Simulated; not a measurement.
# C3H9OSi at 4 levels of theory: results, times and hardware

C3H9OSi (SMILES CCC[SiH]O) has 14 atoms, and is taken here as neutral and with spin multiplicity 2. A run at the CCSD(T)/def2-SVP level (119 basis functions) needed 63 s, on 2 threads of an Arm Neoverse V1. Every run below took under five minutes.

Neighbour distances include: Si–O 1.68 Å, Si–C 1.89 Å, C–C 1.53 to 1.54 Å, Si–H 1.51 Å. Single points, run with an electronic-structure code. Settings: unrestricted. Each run used 2 threads of an Arm Neoverse V1.
- PBE0 (def2-SVPD, 179 functions; also forces): 9.9 s; energy −483.88186 hartree, dipole 0.47 D
- MP2 (def2-TZVPP, 292 functions; 9 frozen orbitals): 13 s; energy −483.61710 hartree, correlation energy −0.87463 hartree
- CCSD(T) (def2-SVP, 119 functions; 9 frozen orbitals): 63 s; energy −483.19463 hartree, correlation energy −0.78528 hartree

No ratio to PBE0/def2-SVPD is drawn for MP2/def2-TZVPP or CCSD(T)/def2-SVP, since the runs differ in settings.

Another geometry was used too. Neighbour distances include: Si–O 1.64 Å, Si–C 1.91 Å, C–C 1.52 Å, Si–H 1.46 Å. Single point, run with an electronic-structure code. Settings: def2-SVP (119 functions); unrestricted; no search from other starts. r²SCAN-D4 took 4.2 s on 2 threads of an Arm Neoverse V1. Result: energy −484.06710 hartree.

The CCSD(T)/def2-SVP run was launched with `dft run input.yaml --threads 2 --pin off --max-ram 4350MiB --events-out events.jsonl --progress --plain --runs-dir runs`.

Each time is the wall time of a single run on a shared host, where other jobs can slow it. The times of the program are those of a development build of December 2026. Unless noted, its times include a search for a lower state from other starts. Results belong to these settings; their convergence is not shown here.
